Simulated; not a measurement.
# What PBE and CCSD(T) cost for C3H9AlSi

C3H9AlSi (SMILES C[C]([AlH2])=C[SiH3]) has 14 atoms, and is taken here as neutral and with spin multiplicity 1. A run at the CCSD(T)/def2-TZVPP level (303 basis functions) needed 12 min, on 4 threads of an Arm Neoverse V2.

Neighbour distances include: Si–C 1.87 Å, Al–C 1.95 Å, C–C 1.35 to 1.50 Å, Si–H 1.49 Å. Single points, computed with an electronic-structure code. Hardware for each run: 4 threads of an Arm Neoverse V2.

| Method | Basis | Energy (hartree) | Correlation energy (hartree) | HOMO–LUMO gap (eV) | Dipole (D) | Wall time | Notes |
| --- | --- | --- | --- | --- | --- | --- | --- |
| PBE-D4 | def2-TZVPP (303 functions) | −651.21387 | – | 3.69 | 0.68 | 3.0 s | also forces |
| r²SCAN-D4 | def2-TZVPP (303 functions) | −651.53862 | – | 4.13 | 0.70 | 6.0 s | also forces |
| B3LYP-D4 | def2-TZVPP (303 functions) | −651.74458 | – | 5.32 | 0.66 | 6.0 s | also forces |
| PBE0-D4 | def2-TZVPP (303 functions) | −651.28706 | – | 5.70 | – | 3.6 s |  |
| ωB97X-V | def2-TZVPP (303 functions) | −651.55008 | – | 9.96 | – | 9.5 s |  |
| B2PLYP | def2-TZVPP (303 functions) | −651.31453 | – | – | – | 6.5 s | 13 frozen orbitals |
| MP2 | def2-QZVPP (581 functions) | −650.49164 | −0.75389 | – | – | 30 s | 13 frozen orbitals |
| CCSD(T) | def2-TZVPP (303 functions) | −650.51869 | −0.80245 | – | – | 12 min | 13 frozen orbitals |

With matching settings and hardware, r²SCAN-D4/def2-TZVPP took about 2.0 times as long as PBE-D4/def2-TZVPP, and B3LYP-D4/def2-TZVPP about 2.0 times. No ratio to PBE-D4/def2-TZVPP is drawn for the other higher levels, since the runs differ in settings.

The CCSD(T)/def2-TZVPP run was launched with `dft run in.yaml --threads 4 --pin off --events-out ev --progress --plain --max-ram 10444MiB`.

Times are wall-clock times, each measured once on a host shared with other jobs, which makes it rough. The times of the program are those of a development build of December 2026. Unless noted, its times include a search for a lower state from other starts. Results belong to these settings; their convergence is not shown here.
